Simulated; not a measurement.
# Hf7ZnO15 at 3 levels of theory: results, times and hardware

The system is a supercell of composition Hf7ZnO15 with a charge of −1 per cell. A run at the HSE06 level (23 atoms, 1×1×1 shifted k mesh) finished in 51 s, on 8 threads of an Intel Xeon 6975P-C (Granite Rapids), building on an earlier run. Every run below took under a minute.

Cell: 23 atoms, edges of 7.192, 7.352 and 7.330 Å, angles of 58.7°, 60.8° and 60.5°, 11.91 Å³ per atom. Single points with forces, computed with an electronic-structure code. Settings: a 1×1×1 shifted k mesh; spin-polarised; total moment held. Hardware for each run: 8 threads of an Intel Xeon 6975P-C (Granite Rapids).

| Method | Basis | Gap (eV) | Largest force (eV/Å) | Net moment (μB) | Wall time | Notes |
| --- | --- | --- | --- | --- | --- | --- |
| PBE | PAW (an earlier set), 550 eV | 0.90 | 0.015 | 1.00 | 4.7 s |  |
| r²SCAN | PAW (an earlier set), 500 eV | 1.27 | 0.177 | 1.00 | 9.6 s |  |
| HSE06 | PAW (an earlier set), 420 eV | 1.90 | 0.244 | 1.00 | 51 s | started from an earlier run; also populations, field gradients and analysis of states |

No ratio to PBE is drawn for r²SCAN or HSE06, since the runs differ in settings. At one k point in this cell, the results of HSE06 may be off.

The HSE06 run was launched with `dft run input.yaml --threads 8 --pin off --max-ram 18841MiB --backend cpu --events-out ev --progress --plain --runs-dir out`.

Times are wall-clock times, each measured once on a host shared with other jobs, which makes it rough. The times of the program are those of a development build of December 2026. With spin, its times can include a search for a lower state. Gaps lie between the cell's highest filled and lowest empty level on the k mesh. The 1×1×1 mesh is coarse, and a denser one would cost more. The results hold for the settings shown, and need not be converged.
